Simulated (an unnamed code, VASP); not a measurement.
# What r²SCAN cost for TlAl2N3

The system is a crystal of composition TlAl2N3. A relaxation of cell and atoms at the r²SCAN level (12 atoms, 10×10×4 k mesh) needed 6.5 min in the unnamed code, on 2 threads of an Arm Neoverse V2.

Starting cell: 12 atoms, space group Cm, edges of 6.313, 6.313 and 7.880 Å, angles of 105.7°, 105.7° and 29.9°, 12.51 Å³ per atom. Relaxation of cell and atoms, run with the unnamed code. Settings: plane waves to 500 eV with PAW; a 10×10×4 k mesh; no spin polarisation. r²SCAN took 6.5 min on 2 threads of an Arm Neoverse V2. Result: relaxed volume 12.50 Å³/atom, gap 0.77 eV.

Another cell: 12 atoms, space group Cm, edges of 6.301, 6.301 and 7.863 Å, angles of 105.6°, 105.6° and 29.9°, 12.47 Å³ per atom. Single point with forces, stress and fields on a grid, run with VASP 6.6.1. Settings: plane waves to 600 eV with PAW (Al, N, Tl_d); a 6×6×4 k mesh; no spin polarisation; PBEsol. Result: gap 0.47 eV, pressure 0.2 GPa, largest force 0.045 eV/Å.

The r²SCAN run was launched with `dft run input.yaml --threads 2 --pin off --max-ram 5120MiB --backend cpu --events-out ev --progress --plain --runs-dir out`.

Each time is the wall time of a single run on a shared host, where other jobs can slow it. The times of the unnamed code are those of a development build of December 2026. Gaps are read on the k mesh, which can miss the band edges. Results belong to these settings; their convergence is not shown here.
